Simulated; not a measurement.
The cost of calculations on SnHOBr

SnHOBr (SMILES [OH][Sn][Br]) has 4 atoms, and is taken here as neutral and with spin multiplicity 3, which need not be its ground state. A run at the CCSD(T)/def2-SVPD level (104 basis functions) took 3.7 min, on 1 thread of an Arm Neoverse V2.

Neighbour distances: Sn–Br 2.52 Å, Sn–O 1.97 Å, O–H 0.96 Å. Single points, run with an electronic-structure code. Settings: def2-SVPD (104 functions); unrestricted; core potential. Each one ran with 1 thread of an Arm Neoverse V2.

Method   Energy (hartree)  Correlation energy (hartree)  Wall time  Notes
PBE      −2863.43420       –                             18 s
revPBE   −2863.70355       –                             18 s
r²SCAN   −2863.93535       –                             35 s
HF       −2860.84156       –                             11 s
B3LYP    −2863.99550       –                             21 s
PBE0     −2863.52517       –                             21 s
MP2      −2861.35980       −0.51824                      15 s       14 frozen orbitals
CCSD(T)  −2861.38714       −0.54558                      3.7 min    14 frozen orbitals

No ratio to PBE is drawn for the higher levels, because of different settings or searches for a lower state. MP2 gives 95 % of the correlation energy of CCSD(T).

The CCSD(T) run was launched with:
    dft run in.yaml --threads 1 --pin off --max-ram 2610MiB --events-out events.jsonl --progress --plain --runs-dir runs

Times are wall-clock times, each measured once on a host shared with other jobs, which makes it rough. The times of the program are those of a development build of December 2026. Unless noted, its times include a search for a lower state from other starts. Results belong to these settings; their convergence is not shown here.
